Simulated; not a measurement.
# The cost of calculations on VCrO4

The system is a crystal of composition VCrO4. A run at the r²SCAN level (6 atoms, 8×8×10 k mesh) needed 8.2 min, on 1 thread of an Arm Neoverse V2. Every run below took under ten minutes.

Cell: 6 atoms, space group Cmm2, edges of 4.508, 4.508 and 2.950 Å, angles of 90°, 90° and 92.5°, 9.98 Å³ per atom. Single points with forces, stress, bands on a path, DOS, Bader charges, populations and fields on a grid, computed with an electronic-structure code. Settings: an 8×8×10 k mesh; spin-polarised. Each run used 1 thread of an Arm Neoverse V2.
- PBE (plane waves to 420 eV with PAW; started from an earlier run): 3.0 min; no gap, pressure 0.0 GPa, largest force 0.009 eV/Å, net moment 3.00 μB
- r²SCAN (plane waves to 500 eV with PAW): 8.2 min; no gap, pressure −5.3 GPa, largest force 0.782 eV/Å, net moment 3.00 μB

No cost ratio is given, since the runs differ in settings.

The r²SCAN run was launched with `dft run input.yaml --threads 1 --pin off --max-ram 2560MiB --backend cpu --events-out ev --progress --plain --runs-dir out`.

Times are wall-clock times, each measured once on a host shared with other jobs, which makes it rough. The program was a development build of December 2026, and later builds may differ in speed. With spin, its times can include a search for a lower state. Some runs may not have reached the lowest state. Results belong to these settings; their convergence is not shown here.
